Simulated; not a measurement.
# The cost of calculations on K3Li3P2

The system is a crystal of composition K3Li3P2. A run at the r²SCAN level (8 atoms, 6×6×6 k mesh) needed 42 s, on 1 thread of an Arm Neoverse V2. Every run below took under a minute.

Cell: 8 atoms, space group R32, edges of 6.686 Å, angles of 71.2°, 32.49 Å³ per atom. Single points with forces and stress, computed with an electronic-structure code. Settings: no spin polarisation. Each run used 1 thread of an Arm Neoverse V2.

| Method | Basis | k mesh | Gap (eV) | Pressure (GPa) | Largest force (eV/Å) | Wall time |
| --- | --- | --- | --- | --- | --- | --- |
| PBE | PAW, 420 eV | 3×3×3 | 0.54 | 0.0 | 0.007 | 4.2 s |
| r²SCAN | PAW, 500 eV | 6×6×6 | 0.80 | −0.1 | 0.030 | 42 s |

No ratio is drawn from the two times, since the runs differ in settings.

The r²SCAN run was launched with `dft run input.yaml --threads 1 --pin off --max-ram 2560MiB --backend cpu --events-out ev --progress --plain --runs-dir out`.

Times are wall-clock times, each measured once on a shared host, where other jobs can slow it. The times of the program are those of a development build of December 2026. Gaps are read on the k mesh, which can miss the band edges. Results belong to these settings; their convergence is not shown here.
